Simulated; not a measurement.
# What PBE and CCSD(T) cost for C3H3Cl2F3

C3H3Cl2F3 has 11 atoms, and is taken here with a charge of +1 and with spin multiplicity 2. A run at the CCSD(T)/def2-TZVPP level (312 basis functions) finished in 60 s, on one NVIDIA H100 GPU and 2 threads of an AMD EPYC 7R13 (Zen 3). Every run below took under five minutes.

Neighbour distances: C–Cl 1.77 to 1.78 Å, C–F 1.33 to 1.34 Å, C–C 1.51 Å, C–H 1.09 Å. Single points, computed with an electronic-structure code. Settings: unrestricted. Each one ran with one NVIDIA H100 GPU and 2 threads of an AMD EPYC 7R13 (Zen 3).

| Method | Basis | Energy (hartree) | Correlation energy (hartree) | Wall time | Notes |
| --- | --- | --- | --- | --- | --- |
| PBE-D4 | def2-TZVPP (312 functions) | −1335.09256 | – | 13 s |  |
| r²SCAN-D4 | def2-TZVPP (312 functions) | −1335.63206 | – | 17 s |  |
| B3LYP-D4 | def2-TZVPP (312 functions) | −1335.90778 | – | 11 s |  |
| PBE0-D4 | def2-TZVPP (312 functions) | −1335.15358 | – | 12 s |  |
| ωB97M-V | def2-TZVPP (312 functions) | −1335.69956 | – | 15 s |  |
| B2PLYP | def2-TZVPP (312 functions) | −1335.33904 | – | 16 s | 16 frozen orbitals |
| MP2 | def2-QZVPP (572 functions) | −1334.24435 | −1.71655 | 33 s | 16 frozen orbitals |
| CCSD(T) | def2-TZVPP (312 functions) | −1334.18125 | −1.69689 | 60 s | 16 frozen orbitals |

No ratio to PBE-D4/def2-TZVPP is drawn for the higher levels, because of different settings or searches for a lower state.

The CCSD(T)/def2-TZVPP run was launched with `dft run in.yaml --threads 2 --pin off --events-out ev --progress --plain --max-ram 32768MiB --backend cuda --devices 0, --max-vram 18GiB`.

Times are wall-clock times, each measured once on a shared host, where other jobs can slow it. Other jobs may have used the GPU too. The times of the program are those of a development build of December 2026. Unless noted, its times include a search for a lower state from other starts. Results belong to these settings; their convergence is not shown here.
